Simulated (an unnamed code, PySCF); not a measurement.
# How long does CCSD(T) take for C6H9FSi?

C6H9FSi (SMILES CCC1=C[SiH2]C=C1F) has 17 atoms, and is taken here as neutral and with spin multiplicity 1. A run at the CCSD(T)/def2-SVP level (161 basis functions) needed 40 s in the unnamed code, on 4 threads of an Arm Neoverse V2.

Neighbour distances include: Si–C 1.87 to 1.88 Å, C–F 1.34 Å, C–C 1.34 to 1.52 Å, Si–H 1.49 Å. Single points, run with the unnamed code. Each one ran with 4 threads of an Arm Neoverse V2.

| Method | Basis | Energy (hartree) | Correlation energy (hartree) | Wall time | Notes |
| --- | --- | --- | --- | --- | --- |
| MP2 | def2-TZVPP (385 functions) | −622.26906 | −1.34159 | 11 s | 12 frozen orbitals |
| CCSD(T) | def2-SVP (161 functions) | −621.63995 | −1.19396 | 40 s | 12 frozen orbitals |

No cost ratio is given, since the runs differ in settings.

Another geometry was used too. Neighbour distances include: Si–C 1.88 Å, C–F 1.35 Å, C–C 1.33 to 1.53 Å, Si–H 1.46 Å. NMR calculation with field gradients, computed with PySCF 2.14.0 (with in-house routines). Settings: pcSseg-1 (188 functions); density fitting; PBE0. Result: mean C shielding 82.3 ppm, mean H shielding 28.51 ppm, HOMO–LUMO gap 5.26 eV.

Another geometry was used too. Neighbour distances include: Si–C 1.88 Å, C–F 1.35 Å, C–C 1.33 to 1.52 Å, Si–H 1.46 Å. Single point, run with the unnamed code. Settings: def2-SVP (161 functions); no search from other starts. r²SCAN-D4 took 2.1 s on 4 threads of an Arm Neoverse V2. Result: energy −622.80945 hartree.

The CCSD(T)/def2-SVP run was launched with `dft run input.yaml --threads 4 --pin off --max-ram 7830MiB --events-out events.jsonl --progress --plain --runs-dir runs`.

Times are wall-clock times, each measured once on a shared host, where other jobs can slow it. The unnamed code was a development build of December 2026, and later builds may differ in speed. Unless noted, its times include a search for a lower state from other starts. Results belong to these settings; their convergence is not shown here.
